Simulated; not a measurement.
# The cost of calculations on CH4ClSi2

CH4ClSi2 (SMILES C=[Si]([SiH2])Cl) has 8 atoms, and is taken here as neutral and with spin multiplicity 2. A run at the r²SCAN-D4/def2-SVP level (88 basis functions) needed 1.6 s, on 2 threads of an Intel Xeon 6975P-C (Granite Rapids). Every run below took under ten seconds.

Neighbour distances include: Si–Cl 2.07 Å, Si–Si 2.25 Å, Si–C 1.76 Å, Si–H 1.47 Å. Single points, run with an electronic-structure code. Settings: unrestricted. Each run used 2 threads of an Intel Xeon 6975P-C (Granite Rapids).

| Method | Basis | Energy (hartree) | Wall time | Notes |
| --- | --- | --- | --- | --- |
| r²SCAN-D4 | def2-SVP (88 functions) | −1079.18845 | 1.6 s | no search from other starts |
| HF | STO-3G (36 functions) | −1065.46745 | 0.26 s |  |

No ratio is drawn from the two times, since the runs differ in settings. ⟨S²⟩ of the unrestricted determinant reaches 1.34, against 0.75 for a pure spin state.

The r²SCAN-D4/def2-SVP run was launched with `dft run input.yaml --threads 2 --pin off --max-ram 4350MiB --events-out events.jsonl --progress --plain --runs-dir runs`.

Times are wall-clock times, each measured once on a host shared with other jobs, which makes it rough. The times of the program are those of a development build of December 2026. Unless noted, its times include a search for a lower state from other starts. The results hold for the settings shown, and need not be converged.
